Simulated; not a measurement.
# GaGePH at 3 levels of theory: results, times and hardware

GaGePH has 4 atoms, and is taken here with a charge of +1 and with spin multiplicity 5, which need not be its ground state. A run at the CCSD(T)/cc-pVDZ level (77 basis functions) needed 2.0 min, on 1 thread of an Arm Neoverse V1. Every run below took under five minutes.

Neighbour distances: Ge–P 2.46 Å, Ga–P 2.48 Å, P–H 1.43 Å. Single points, computed with an electronic-structure code. Settings: cc-pVDZ (77 functions). Each one ran with 1 thread of an Arm Neoverse V1.
- HF (unrestricted): 22 s; energy −4339.55263 hartree
- CCSD(T) (33 frozen orbitals; unrestricted; also forces): 2.0 min; energy −4339.77730 hartree, correlation energy −0.22467 hartree
- BCCD(T) (33 frozen orbitals; restricted open-shell): 96 s; energy −4339.77709 hartree, correlation energy −0.23492 hartree

No ratio to HF is drawn for CCSD(T) or BCCD(T), since the runs differ in settings. The T1 diagnostic reaches 0.072, so coupled cluster is less dependable here than usual.

The CCSD(T) run was launched with `dft run in.yaml --threads 1 --pin off --events-out ev --progress --plain --max-ram 2393MiB`.

Each time is the wall time of a single run on a host shared with other jobs, which makes it rough. The times of the program are those of a development build of December 2026. Unless noted, its times include a search for a lower state from other starts. The results hold for the settings shown, and need not be converged.
